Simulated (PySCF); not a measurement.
# C3H3O2Sm at 2 levels of theory: results, times and hardware

C3H3O2Sm has 9 atoms, and is taken here with a charge of +2 and with spin multiplicity 1. A run at the CAM-B3LYP level (118 basis functions) took 9.2 s in PySCF, on 2 threads of an Arm Neoverse V2, building on an earlier run. Every run below took under a minute.

Neighbour distances include: Sm–O 2.09 Å, Sm–C 3.18 Å, C–O 1.30 Å, C–C 1.39 Å. Single points with forces, computed with PySCF 2.14.0. Settings: Sm lcecp-1-SVP with ECP51, O def2-SVP, C def2-SVP, H def2-SVP (118 functions); density fitting; 5 f electrons in the core, outside the multiplicity; started from an earlier run. Each run used 2 threads of an Arm Neoverse V2.

| Method | Energy (hartree) | HOMO–LUMO gap (eV) | Wall time |
| --- | --- | --- | --- |
| CAM-B3LYP | −300.38069 | 6.74 | 9.2 s |
| TPSSh | −300.54984 | 3.52 | 11 s |

No ratio is drawn from the two times, because of a start from an earlier run.

The CAM-B3LYP run was launched with `OMP_NUM_THREADS=2 python run.py`.

Times are wall-clock times, each measured once on a host shared with other jobs, which makes it rough. Results belong to these settings; their convergence is not shown here.
